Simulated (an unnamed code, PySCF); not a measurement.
C3H4F4O at 14 levels of theory: results, times and hardware

C3H4F4O (SMILES OCC(F)(F)C(F)F) has 12 atoms, and is taken here as neutral and with spin multiplicity 1. A run at the CCSD(T)/def2-TZVPP level (304 basis functions) took 9.6 s in the unnamed code, on one NVIDIA H100 GPU and 2 threads of an AMD EPYC 7R13 (Zen 3).

Neighbour distances include: C–F 1.34 to 1.36 Å, C–O 1.40 Å, C–C 1.52 to 1.53 Å, O–H 0.96 Å. Single points, run with the unnamed code. Each one ran with one NVIDIA H100 GPU and 2 threads of an AMD EPYC 7R13 (Zen 3).

Method     Basis                       Energy (hartree)  Correlation energy (hartree)  HOMO–LUMO gap (eV)  Dipole (D)  Wall time  Notes
LDA        def2-TZVPP (304 functions)  −587.45544        –                             6.81                –           2.1 s
revPBE-D4  def2-TZVPP (304 functions)  −591.40354        –                             6.84                –           3.0 s
B97M-V     def2-TZVPP (304 functions)  −591.40962        –                             7.65                –           4.7 s
r²SCAN-D4  def2-TZVPP (304 functions)  −591.31352        –                             7.83                2.22        3.8 s      also forces
HSE06-D4   def2-TZVPP (304 functions)  −590.96267        –                             8.70                –           2.2 s
LC-ωPBE    def2-TZVPP (304 functions)  −591.24793        –                             14.51               –           3.6 s
PBE0-D4    def2-TZVPP (304 functions)  −590.98862        –                             9.49                –           3.3 s
PBE-QIDH   def2-TZVPP (304 functions)  −590.90706        –                             –                   –           3.0 s      8 frozen orbitals
MP2        def2-QZVPP (576 functions)  −590.69692        −1.86838                      –                   –           6.0 s      8 frozen orbitals
RPA@PBE    def2-TZVPP (304 functions)  −591.32255        −2.61802                      –                   –           2.7 s      8 frozen orbitals
CCSD(T)    def2-TZVPP (304 functions)  −590.60391        −1.80082                      –                   –           9.6 s      8 frozen orbitals

No ratio to LDA/def2-TZVPP is drawn for the higher levels, because of different settings or a GPU on a shared host.

Neighbour distances include: C–F 1.34 to 1.36 Å, C–O 1.40 Å, C–C 1.52 to 1.53 Å, O–H 0.96 Å. Single points, run with PySCF 2.14.0. Settings: 6-31G* (120 functions). Hardware for each run: 1 thread of an Arm Neoverse V1.

Method  Energy (hartree)  HOMO–LUMO gap (eV)  Dipole (D)
PBE     −590.68089        7.30                1.88
r²SCAN  −591.01961        8.25                2.01
B3LYP   −591.28085        9.58                2.03

The CCSD(T)/def2-TZVPP run was launched with:
    dft run in.yaml --threads 2 --pin off --events-out ev --progress --plain --max-ram 22528MiB --backend cuda --devices 0, --max-vram 18GiB

Each time is the wall time of a single run on a shared host, where other jobs can slow it. Other jobs may have used the GPU too. The unnamed code was a development build of December 2026, and later builds may differ in speed. Unless noted, its times include a search for a lower state from other starts. Results belong to these settings; their convergence is not shown here.
